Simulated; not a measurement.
What PBE and PBE0 cost for Zr3Si3

Zr3Si3 has 6 atoms, and is taken here with a charge of −1 and with spin multiplicity 2. A run at the PBE0-D4/def2-TZVPD level (249 basis functions) took 1.8 min, on 4 threads of an Arm Neoverse V1. Every run below took under five minutes.

Neighbour distances: Zr–Zr 2.83 to 3.05 Å, Zr–Si 2.50 to 2.62 Å. Single points, computed with an electronic-structure code. Settings: def2-TZVPD (249 functions); unrestricted; no search from other starts; core potential. Each run used 4 threads of an Arm Neoverse V1.

Method     Energy (hartree)  Wall time  Notes
PBE-D4     −1009.31236       15 s       started from an earlier run
r²SCAN-D4  −1009.64661       97 s       started from an earlier run
PBE0-D4    −1009.26511       1.8 min

No ratio to PBE-D4 is drawn for r²SCAN-D4 or PBE0-D4, because of different settings or a start from an earlier run. The highest filled level lies above zero in at least one run, where the extra charge is then held only by the finite basis.

The PBE0-D4 run was launched with:
    dft run in.yaml --threads 4 --pin off --events-out ev --progress --plain --max-ram 4787MiB

Each time is the wall time of a single run on a shared host, where other jobs can slow it. The times of the program are those of a development build of December 2026. Results belong to these settings; their convergence is not shown here.
